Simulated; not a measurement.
How long does r²SCAN take for SnSi2H2?

SnSi2H2 (SMILES [Si]=[Sn]=[SiH2]) has 5 atoms, and is taken here as neutral and with spin multiplicity 1. A run at the r²SCAN-D4/def2-SVP level (72 basis functions) finished in 3.9 s, on 1 thread of an Intel Xeon at 2.5 GHz (Skylake/Cascade Lake). Every run below took under ten seconds.

Neighbour distances: Sn–Si 2.44 to 2.50 Å, Si–H 1.47 Å. Single points, computed with an electronic-structure code. Hardware for each run: 1 thread of an Intel Xeon at 2.5 GHz (Skylake/Cascade Lake).

Method     Basis                    Energy (hartree)  Wall time  Notes
r²SCAN-D4  def2-SVP (72 functions)  −794.23276        3.9 s      no search from other starts; core potential
HF         STO-3G (47 functions)    −6535.46690       3.3 s

No ratio is drawn from the two times, since the runs differ in settings.

The r²SCAN-D4/def2-SVP run was launched with:
    dft run input.yaml --threads 1 --pin off --max-ram 2610MiB --events-out events.jsonl --progress --plain --runs-dir runs

Each time is the wall time of a single run on a shared host, where other jobs can slow it. The times of the program are those of a development build of December 2026. Unless noted, its times include a search for a lower state from other starts. Results belong to these settings; their convergence is not shown here.
